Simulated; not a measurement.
# The cost of calculations on C4Si2

C4Si2 has 6 atoms, and is taken here with a charge of +1 and with spin multiplicity 2. A run at the CCSD(T)/def2-TZVPP level (208 basis functions) needed 3.8 min, on 4 threads of an Arm Neoverse V2, building on an earlier run. Every run below took under five minutes.

Neighbour distances: Si–C 1.79 Å, C–C 1.27 to 1.33 Å. Single points, computed with an electronic-structure code. Settings: unrestricted; no search from other starts; started from an earlier run. Hardware for each run: 4 threads of an Arm Neoverse V2.

| Method | Basis | Energy (hartree) | Correlation energy (hartree) | Wall time | Notes |
| --- | --- | --- | --- | --- | --- |
| BLYP-D4 | def2-TZVP (198 functions) | −731.00713 | – | 12 s |  |
| PBE-D4 | def2-TZVP (198 functions) | −730.53056 | – | 6.5 s |  |
| r²SCAN-D4 | def2-TZVP (198 functions) | −730.85159 | – | 64 s |  |
| B3LYP-D4 | def2-TZVP (198 functions) | −731.05141 | – | 18 s |  |
| PBE0-D4 | def2-TZVP (198 functions) | −730.56109 | – | 18 s |  |
| MP2 | def2-TZVP (198 functions) | −729.61197 | −0.65479 | 22 s | 14 frozen orbitals |
| RPA@PBE | def2-TZVP (198 functions) | −730.08100 | −1.20857 | 30 s | 14 frozen orbitals |
| CCSD(T) | def2-TZVPP (208 functions) | −729.74498 | −0.78764 | 3.8 min | 14 frozen orbitals |

No ratio to PBE-D4/def2-TZVP is drawn for the higher levels, because of different settings or a start from an earlier run. ⟨S²⟩ of the unrestricted determinant reaches 1.77, against 0.75 for a pure spin state. The T1 diagnostic reaches 0.079, so coupled cluster is less dependable here than usual.

The CCSD(T)/def2-TZVPP run was launched with `dft run in.yaml --threads 4 --pin off --events-out ev --progress --plain --max-ram 8704MiB`.

Times are wall-clock times, each measured once on a host shared with other jobs, which makes it rough. The program was a development build of December 2026, and later builds may differ in speed. The results hold for the settings shown, and need not be converged.
